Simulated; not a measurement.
# How long does B2PLYP take for C4H12O4?

C4H12O4 (SMILES OCCO.OCCO) has 20 atoms, and is taken here as neutral and with spin multiplicity 1. A run at the B2PLYP/def2-TZVPP level took 5.4 s, on 8 threads of an Intel Xeon 6975P-C (Granite Rapids). Every run below took under ten seconds.

Neighbour distances: C–O 1.41 to 1.42 Å, C–C 1.52 Å, O–H 0.97 Å, C–H 1.09 to 1.10 Å. No bond of normal length joins C2H6O2 and C2H6O2, which come within 1.88 Å. Single points, run with an electronic-structure code. Settings: def2-TZVPP. Hardware for each run: 8 threads of an Intel Xeon 6975P-C (Granite Rapids).

| Method | Energy (hartree) | Wall time | Notes |
| --- | --- | --- | --- |
| LDA | −457.08570 | 1.2 s |  |
| PBE-D4 | −460.20158 | 1.5 s |  |
| r²SCAN-D4 | −460.48092 | 2.4 s |  |
| B3LYP-D4 | −460.75755 | 2.3 s |  |
| PBE0-D4 | −460.22306 | 2.3 s |  |
| ωB97M-V | −460.54565 | 5.5 s |  |
| B2PLYP | −460.37886 | 5.4 s | 8 frozen orbitals |

With matching settings and hardware, r²SCAN-D4 took about 1.6 times as long as PBE-D4, ωB97M-V about 3.6 times and B2PLYP about 3.5 times.

The B2PLYP run was launched with `dft run input.yaml --threads 8 --pin off --max-ram 22528MiB --backend cpu --events-out ev --progress --plain --runs-dir out`.

Times are wall-clock times, each measured once on a shared host, where other jobs can slow it. The program was a development build of December 2026, and later builds may differ in speed. Unless noted, its times include a search for a lower state from other starts. Results belong to these settings; their convergence is not shown here.
